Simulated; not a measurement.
# What r²SCAN and HSE06 cost for Ti2Si10O24

The system is a supercell of composition Ti2Si10O24. A run at the HSE06 level (36 atoms, 1×1×1 shifted k mesh) took 5.8 s, on one NVIDIA H100 GPU and 4 threads of an AMD EPYC 7R13 (Zen 3). Every run below took under a minute.

Cell: 36 atoms, edges of 9.902, 9.902 and 5.443 Å, angles of 90°, 90° and 120°, 12.84 Å³ per atom. Single points with forces, populations and analysis of states, computed with an electronic-structure code. Settings: a 1×1×1 shifted k mesh; no spin polarisation; symmetry off.
- r²SCAN (plane waves to 500 eV with PAW): 14 s on 4 threads of an AMD EPYC 7R13 (Zen 3); gap 5.26 eV, largest force 0.361 eV/Å
- HSE06 (plane waves to 420 eV with PAW): 5.8 s on one NVIDIA H100 GPU and 4 threads of an AMD EPYC 7R13 (Zen 3); gap 6.66 eV, largest force 0.303 eV/Å

No cost ratio is given, since the runs differ in hardware and settings.

The HSE06 run was launched with `dft run in.yaml --threads 4 --pin off --max-ram 42750MiB --runs-dir r --events-out ev --progress --plain --backend cuda --devices 0, --max-vram 37GiB`.

Each time is the wall time of a single run on a host shared with other jobs, which makes it rough. Other jobs may have used the GPU too. The program was a development build of December 2026, and later builds may differ in speed. Gaps lie between the cell's highest filled and lowest empty level on the k mesh. The 1×1×1 mesh is coarse, and a denser one would cost more. Results belong to these settings; their convergence is not shown here.
